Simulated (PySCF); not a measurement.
# Timings for C7H10S: KT2, PBE0 and more

C7H10S (SMILES CC(=S)C1CC12CC2) has 18 atoms, and is taken here as neutral and with spin multiplicity 1. An NMR calculation at the PBE0/pcSseg-1 level (193 basis functions) needed 43 s in PySCF, on 1 thread of an Intel Xeon Platinum 8488C (Sapphire Rapids).

Neighbour distances: C–S 1.63 Å, C–C 1.46 to 1.53 Å, C–H 1.08 to 1.09 Å. NMR calculations, computed with PySCF 2.14.0 (with in-house routines). Settings: density fitting. Each run used 1 thread of an Intel Xeon Platinum 8488C (Sapphire Rapids).
- KT2 (3-21G, 96 functions; also field gradients and a triplet excitation): 15 s; mean C shielding 152.4 ppm, mean H shielding 30.93 ppm, HOMO–LUMO gap 2.51 eV
- revPBE (pcseg-1, 166 functions): 34 s; mean C shielding 126.4 ppm, mean H shielding 29.84 ppm, HOMO–LUMO gap 2.31 eV
- PBE0 (pcSseg-1, 193 functions; also field gradients, a triplet excitation and fields on a grid): 43 s; mean C shielding 121.9 ppm, mean H shielding 29.73 ppm, HOMO–LUMO gap 4.40 eV

No ratio to KT2/3-21G is drawn for PBE0/pcSseg-1, since the runs differ in settings.

Times are wall-clock times, each measured once on a host shared with other jobs, which makes it rough. Results belong to these settings; their convergence is not shown here.
